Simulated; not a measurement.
# Ta2H4O7: results and run times by method

Ta2H4O7 has 13 atoms, and is taken here as neutral and with spin multiplicity 1. A run at the MP2/def2-TZVP level (321 basis functions) finished in 23 s, on 4 threads of an Arm Neoverse N1, building on an earlier run. Every run below took under a minute.

Neighbour distances include: Ta–Ta 3.67 Å, Ta–O 1.72 to 2.53 Å, O–O 1.41 to 1.54 Å, Ta–H 1.80 Å. Single points, computed with an electronic-structure code. Settings: def2-TZVP (321 functions); no search from other starts; core potential; started from an earlier run. Each run used 4 threads of an Arm Neoverse N1.
- PBE-D4 (also forces): 11 s; energy −642.98480 hartree, HOMO–LUMO gap 2.82 eV, dipole 5.00 D
- r²SCAN-D4: 19 s; energy −643.24909 hartree, HOMO–LUMO gap 3.33 eV
- HSE06-D4: 18 s; energy −642.80402 hartree, HOMO–LUMO gap 4.62 eV
- PBE0-D4: 17 s; energy −642.82874 hartree, HOMO–LUMO gap 5.41 eV
- r²SCAN0-D4: 27 s; energy −643.01117 hartree, HOMO–LUMO gap 5.73 eV
- MP2 (7 frozen orbitals): 23 s; energy −641.89903 hartree, correlation energy −2.43252 hartree

No ratio to PBE-D4 is drawn for the higher levels, since the runs differ in settings.

The MP2 run was launched with `dft run in.yaml --threads 4 --pin off --events-out ev --progress --plain --max-ram 4787MiB`.

Times are wall-clock times, each measured once on a host shared with other jobs, which makes it rough. The program was a development build of December 2026, and later builds may differ in speed. Results belong to these settings; their convergence is not shown here.
